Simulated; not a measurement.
# The cost of calculations on CHOSi

CHOSi has 4 atoms, and is taken here as neutral and with spin multiplicity 2. A run at the B3LYP-D4/def2-TZVPP level (118 basis functions) finished in 13 s, on 2 threads of an Arm Neoverse V2. Every run below took under a minute.

Neighbour distances: Si–O 1.64 Å, Si–C 1.84 Å, O–H 0.96 Å. Single points, run with an electronic-structure code. Settings: def2-TZVPP (118 functions); unrestricted. Each run used 2 threads of an Arm Neoverse V2.

| Method | Energy (hartree) | Wall time |
| --- | --- | --- |
| PBE-D4 | −403.02114 | 15 s |
| r²SCAN-D4 | −403.21020 | 37 s |
| B3LYP-D4 | −403.31884 | 13 s |
| PBE0-D4 | −403.04361 | 13 s |
| ωB97M-V | −403.23570 | 38 s |

No ratio to PBE-D4 is drawn for the higher levels, because of searches for a lower state. ⟨S²⟩ of the unrestricted determinant reaches 1.62, against 0.75 for a pure spin state.

The B3LYP-D4 run was launched with `dft run in.yaml --threads 2 --pin off --events-out ev --progress --plain --max-ram 4352MiB`.

Each time is the wall time of a single run on a shared host, where other jobs can slow it. The program was a development build of December 2026, and later builds may differ in speed. Unless noted, its times include a search for a lower state from other starts. Results belong to these settings; their convergence is not shown here.
